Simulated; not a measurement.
# Timings for CHN3: PBE, CCSD(T) and more

CHN3 (SMILES C#N.N#N) has 5 atoms, and is taken here as neutral and with spin multiplicity 1. A run at the CCSD(T)/def2-TZVPPD level (165 basis functions) needed 9.0 s, on 2 threads of an Intel Xeon 6975P-C (Granite Rapids).

Neighbour distances: N–N 1.09 Å, C–N 1.15 Å, C–H 1.07 Å. No bond of normal length joins CHN and N2, which come within 2.46 Å. Single points, computed with an electronic-structure code. Hardware for each run: 2 threads of an Intel Xeon 6975P-C (Granite Rapids).

| Method | Basis | Energy (hartree) | Correlation energy (hartree) | HOMO–LUMO gap (eV) | Wall time | Notes |
| --- | --- | --- | --- | --- | --- | --- |
| BLYP-D4 | def2-TZVPPD (165 functions) | −203.00957 | – | – | 0.70 s |  |
| PBE-D4 | def2-TZVPPD (165 functions) | −202.80312 | – | – | 0.55 s |  |
| B97M-V | def2-TZVPPD (165 functions) | −203.00787 | – | – | 2.0 s |  |
| r²SCAN-D4 | def2-TZVPPD (165 functions) | −202.91898 | – | – | 1.1 s |  |
| HF | STO-3G (21 functions) | −199.17020 | – | – | 0.05 s |  |
| B3LYP-D4 | def2-TZVPPD (165 functions) | −203.04241 | – | – | 0.95 s |  |
| HSE06-D4 | def2-TZVPPD (165 functions) | −202.78569 | – | – | 0.90 s |  |
| PBE0-D4 | def2-TZVPPD (165 functions) | −202.79580 | – | 9.17 | 0.80 s |  |
| B2PLYP | def2-TZVPPD (165 functions) | −202.89921 | – | – | 1.5 s | 4 frozen orbitals |
| MP2 | def2-QZVPPD (285 functions) | −202.67398 | −0.76272 | – | 4.6 s | 4 frozen orbitals |
| CCSD(T) | def2-TZVPPD (165 functions) | −202.65961 | −0.75623 | – | 9.0 s | 4 frozen orbitals |

With matching settings and hardware, B2PLYP/def2-TZVPPD took about 0.75 times as long as B97M-V/def2-TZVPPD, and CCSD(T)/def2-TZVPPD about 4.5 times. A ratio under one can come from fewer iterations or a quieter host. No ratio to B97M-V/def2-TZVPPD is drawn for the other higher levels, because of different settings or a very short run.

The CCSD(T)/def2-TZVPPD run was launched with `dft run in.yaml --threads 2 --pin off --events-out ev --progress --plain --max-ram 5222MiB`.

Times are wall-clock times, each measured once on a shared host, where other jobs can slow it. The times of the program are those of a development build of December 2026. Unless noted, its times include a search for a lower state from other starts. The results hold for the settings shown, and need not be converged.
